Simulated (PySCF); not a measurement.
# How long does PBE0 take for C7H9NO?

C7H9NO (SMILES COc1cccc(N)c1) has 18 atoms, and is taken here as neutral and with spin multiplicity 1. An NMR calculation at the PBE0/pcSseg-1 level (198 basis functions) took 24 s in PySCF, on 1 thread of an Arm Neoverse V2. Every run below took under a minute.

Neighbour distances include: C–O 1.37 to 1.41 Å, C–N 1.38 Å, C–C 1.38 to 1.40 Å, N–H 1.01 Å. NMR calculations, run with PySCF 2.14.0 (with in-house routines). Settings: density fitting. Each run used 1 thread of an Arm Neoverse V2.

| Method | Basis | Mean C shielding (ppm) | Mean H shielding (ppm) | HOMO–LUMO gap (eV) | Wall time | Notes |
| --- | --- | --- | --- | --- | --- | --- |
| BLYP | STO-3G (54 functions) | 137.2 | 28.92 | 4.66 | 9.4 s | also field gradients and a triplet excitation |
| OPBE | 6-31G* (144 functions) | 92.2 | 27.81 | 4.25 | 25 s |  |
| PBE0 | pcSseg-1 (198 functions) | 68.4 | 26.80 | 6.02 | 24 s | also field gradients |

No ratio to BLYP/STO-3G is drawn for PBE0/pcSseg-1, since the runs differ in settings.

Times are wall-clock times, each measured once on a shared host, where other jobs can slow it. The results hold for the settings shown, and need not be converged.
